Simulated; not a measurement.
# The cost of calculations on CH5BClGa

CH5BClGa has 9 atoms, and is taken here as neutral and with spin multiplicity 1. A run at the CCSD(T)/def2-SVP level (103 basis functions) took 8.1 s, on 2 threads of an Arm Neoverse V1. Every run below took under a minute.

Neighbour distances include: Ga–Cl 2.44 Å, B–Cl 2.01 Å, B–C 1.58 Å, C–H 1.10 Å. Single points, computed with an electronic-structure code. Each one ran with 2 threads of an Arm Neoverse V1.
- PBE0 (def2-TZVPD, 219 functions; also forces): 9.9 s; energy −2450.61539 hartree, HOMO–LUMO gap 5.74 eV, dipole 2.78 D
- MP2 (def2-TZVPP, 222 functions; 16 frozen orbitals): 6.0 s; energy −2448.99407 hartree, correlation energy −0.70282 hartree
- CCSD(T) (def2-SVP, 103 functions; 16 frozen orbitals): 8.1 s; energy −2448.45499 hartree, correlation energy −0.63953 hartree

No ratio to PBE0/def2-TZVPD is drawn for MP2/def2-TZVPP or CCSD(T)/def2-SVP, since the runs differ in settings.

Another geometry was used too. Neighbour distances include: Ga–Cl 2.29 Å, B–Cl 1.97 Å, B–C 1.61 Å, C–H 1.09 to 1.10 Å. Single point, computed with an electronic-structure code. Settings: def2-SVP (103 functions); no search from other starts. r²SCAN-D4 took 2.0 s on 2 threads of an Arm Neoverse V1. Result: energy −2450.53395 hartree.

The CCSD(T)/def2-SVP run was launched with `dft run input.yaml --threads 2 --pin off --max-ram 4350MiB --events-out events.jsonl --progress --plain --runs-dir runs`.

Times are wall-clock times, each measured once on a shared host, where other jobs can slow it. The program was a development build of December 2026, and later builds may differ in speed. Unless noted, its times include a search for a lower state from other starts. The results hold for the settings shown, and need not be converged.
